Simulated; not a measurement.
BSiH3Cl at 2 levels of theory: results, times and hardware

BSiH3Cl (SMILES [SiH3][B+]Cl) has 6 atoms, and is taken here with a charge of +1 and with spin multiplicity 3, which need not be its ground state. A run at the PBE0/def2-TZVPD level (153 basis functions) needed 4.8 min, on 1 thread of an AMD EPYC (Zen 3).

Neighbour distances: B–Cl 1.62 Å, B–Si 2.03 Å, Si–H 1.48 Å. Single point, computed with an electronic-structure code. Settings: def2-TZVPD (153 functions); unrestricted. PBE0 took 4.8 min on 1 thread of an AMD EPYC (Zen 3). Result: energy −775.57386 hartree.

Another geometry was used too. Neighbour distances: B–Cl 1.54 Å, B–Si 2.03 Å, Si–H 1.46 Å. Single point, computed with an electronic-structure code. Settings: def2-SVP (65 functions); unrestricted; no search from other starts. r²SCAN-D4 took 20 s on 1 thread of an AMD EPYC (Zen 3). Result: energy −775.51055 hartree.

The PBE0/def2-TZVPD run was launched with:
    dft run input.yaml --threads 1 --pin off --max-ram 2610MiB --events-out events.jsonl --progress --plain --runs-dir runs

Each time is the wall time of a single run on a host shared with other jobs, which makes it rough. The times of the program are those of a development build of December 2026. Unless noted, its times include a search for a lower state from other starts. The results hold for the settings shown, and need not be converged.
